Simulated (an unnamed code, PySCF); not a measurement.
# C2H4O at 5 levels of theory: results, times and hardware

C2H4O (SMILES [CH2][O+]=C) has 7 atoms, and is taken here with a charge of +1 and with spin multiplicity 2. A run at the HSE06/def2-TZVP level (117 basis functions) took 5.8 s in PySCF, on 1 thread of an Arm Neoverse V1.

Neighbour distances: C–O 1.30 Å, C–H 1.09 to 1.10 Å. Single points, computed with PySCF 2.14.0 (with in-house routines). Settings: def2-TZVP (117 functions); unrestricted; density fitting. Hardware for each run: 1 thread of an Arm Neoverse V1.

| Method | Energy (hartree) | Wall time |
| --- | --- | --- |
| HF | −152.62862 | 0.98 s |
| BHandHLYP | −153.41658 | 2.8 s |
| HSE06 | −153.33902 | 5.8 s |
| PBE0-D3(BJ) | −153.32723 | 2.6 s |

No ratio to HF is drawn for BHandHLYP, HSE06 or PBE0-D3(BJ), because of a very short run.

Another geometry was used too. Neighbour distances: C–O 1.29 Å, C–H 1.09 Å. Single point, computed with the unnamed code. Settings: def2-SVP (62 functions); unrestricted; no search from other starts. r²SCAN-D4 result: energy −153.24143 hartree.

The r²SCAN-D4/def2-SVP run was launched with `dft run input.yaml --threads 1 --pin off --max-ram 2610MiB --events-out events.jsonl --progress --plain --runs-dir runs`.

Each time is the wall time of a single run on a shared host, where other jobs can slow it. Results belong to these settings; their convergence is not shown here.
